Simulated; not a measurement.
The cost of calculations on AlSnH3OBr

AlSnH3OBr has 7 atoms, and is taken here as neutral and with spin multiplicity 2. A run at the r²SCAN-D4/def2-SVP level (105 basis functions) finished in 3.9 s, on 2 threads of an Arm Neoverse V2. Every run below took under ten seconds.

Neighbour distances include: Sn–Br 2.50 Å, Al–Sn 2.74 Å, Al–O 1.64 Å, Al–H 1.54 to 1.70 Å. Single points, run with an electronic-structure code. Settings: unrestricted. Each run used 2 threads of an Arm Neoverse V2.

Method     Basis                     Energy (hartree)  Wall time  Notes
r²SCAN-D4  def2-SVP (105 functions)  −3107.55039       3.9 s      no search from other starts; core potential
HF         STO-3G (62 functions)     −8822.55613       1.7 s

No ratio is drawn from the two times, since the runs differ in settings.

The r²SCAN-D4/def2-SVP run was launched with:
    dft run input.yaml --threads 2 --pin off --max-ram 4350MiB --events-out events.jsonl --progress --plain --runs-dir runs

Each time is the wall time of a single run on a host shared with other jobs, which makes it rough. The times of the program are those of a development build of December 2026. Unless noted, its times include a search for a lower state from other starts. Results belong to these settings; their convergence is not shown here.
